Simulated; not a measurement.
# Timings for C2H9NSn: PBE, PBE0 and more

C2H9NSn has 13 atoms, and is taken here with a charge of −1 and with spin multiplicity 2. A run at the PBE0-D4/def2-TZVPD level (248 basis functions) finished in 37 s, on 2 threads of an Arm Neoverse V2, building on an earlier run. Every run below took under a minute.

Neighbour distances include: Sn–N 2.07 Å, Sn–C 2.16 Å, C–N 1.46 Å, Sn–H 1.73 to 1.75 Å. Single points, computed with an electronic-structure code. Settings: def2-TZVPD (248 functions); unrestricted; no search from other starts; core potential; started from an earlier run. Hardware for each run: 2 threads of an Arm Neoverse V2.

| Method | Energy (hartree) | Wall time |
| --- | --- | --- |
| PBE-D4 | −350.49533 | 13 s |
| r²SCAN-D4 | −350.66921 | 51 s |
| PBE0-D4 | −350.51892 | 37 s |

No ratio to PBE-D4 is drawn for r²SCAN-D4 or PBE0-D4, because of a start from an earlier run. The highest filled level lies above zero in at least one run, where the extra charge is then held only by the finite basis.

The PBE0-D4 run was launched with `dft run in.yaml --threads 2 --pin off --events-out ev --progress --plain --max-ram 4352MiB`.

Times are wall-clock times, each measured once on a shared host, where other jobs can slow it. The program was a development build of December 2026, and later builds may differ in speed. The results hold for the settings shown, and need not be converged.
